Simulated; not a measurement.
# TiSi2 at 9 levels of theory: results, times and hardware

TiSi2 has 3 atoms, and is taken here as neutral and with spin multiplicity 3, which need not be its ground state. A run at the CCSD(T)/def2-TZVPP level (148 basis functions) needed 22 s, on 4 threads of an Intel Xeon 6975P-C (Granite Rapids), building on an earlier run. Every run below took under a minute.

Neighbour distances: Ti–Si 2.39 Å, Si–Si 2.20 Å. Single points, computed with an electronic-structure code. Settings: unrestricted; no search from other starts. Hardware for each run: 4 threads of an Intel Xeon 6975P-C (Granite Rapids).

| Method | Basis | Energy (hartree) | Correlation energy (hartree) | Wall time | Notes |
| --- | --- | --- | --- | --- | --- |
| PBE-D4 | def2-TZVP (119 functions) | −1427.85480 | – | 2.7 s | started from an earlier run |
| r²SCAN-D4 | def2-TZVP (119 functions) | −1428.26895 | – | 5.5 s | started from an earlier run |
| HF | STO-3G (36 functions) | −1410.73442 | – | 0.25 s |  |
| HSE06-D4 | def2-TZVP (119 functions) | −1427.88691 | – | 3.9 s | started from an earlier run |
| ωB97M-V | def2-TZVP (119 functions) | −1428.24107 | – | 36 s | started from an earlier run |
| ωB97X-V | def2-TZVP (119 functions) | −1428.09633 | – | 20 s | started from an earlier run |
| MP2 | def2-TZVP (119 functions) | −1426.65697 | −0.46800 | 9.0 s | 15 frozen orbitals; started from an earlier run |
| RPA@PBE | def2-TZVP (119 functions) | −1426.98290 | −0.90270 | 2.4 s | 15 frozen orbitals; started from an earlier run |
| CCSD(T) | def2-TZVPP (148 functions) | −1426.81207 | −0.61957 | 22 s | 15 frozen orbitals; started from an earlier run |

No ratio to PBE-D4/def2-TZVP is drawn for the higher levels, because of different settings or a start from an earlier run. ⟨S²⟩ of the unrestricted determinant reaches 2.82, against 2.00 for a pure spin state. The T1 diagnostic reaches 0.091, so coupled cluster is less dependable here than usual.

The CCSD(T)/def2-TZVPP run was launched with `dft run in.yaml --threads 4 --pin off --events-out ev --progress --plain --max-ram 3916MiB`.

Each time is the wall time of a single run on a shared host, where other jobs can slow it. The times of the program are those of a development build of December 2026. The results hold for the settings shown, and need not be converged.
